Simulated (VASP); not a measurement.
# The cost of calculations on La2RuO4

The system is a crystal of composition La2RuO4. A run at the r²SCAN level (7 atoms, 5×5×5 k mesh) needed 4.3 min in VASP, with 1 MPI rank on an Intel Xeon Platinum 8488C (Sapphire Rapids). Every run below took under five minutes.

Cell: 7 atoms, space group I4/mmm, edges of 3.854, 3.854 and 6.902 Å, angles of 73.8°, 73.8° and 90°, 13.45 Å³ per atom. Single points with forces and stress, computed with VASP 6.6.1. Settings: no spin polarisation.
- PBEsol (plane waves to 600 eV with PAW (La, O, Ru_pv); 6×6×6 mesh): 4.8 min with 1 MPI rank on an AMD EPYC (Zen 3); no gap, pressure 1.3 GPa, largest force 1.321 eV/Å
- r²SCAN (plane waves to 520 eV with PAW (La, O, Ru_pv); 5×5×5 mesh): 4.3 min with 1 MPI rank on an Intel Xeon Platinum 8488C (Sapphire Rapids); no gap, pressure 7.3 GPa, largest force 1.593 eV/Å

No ratio is drawn from the two times, since the runs differ in hardware and settings. The forces show that the atoms are well away from equilibrium. The time of r²SCAN includes a first step with PBE, which took 63 s.

Each step of the r²SCAN run was launched with `mpirun -np 1 vasp_std > vasp.out`.

Each time is the wall time of a single run on a shared host, where other jobs can slow it. Results belong to these settings; their convergence is not shown here.
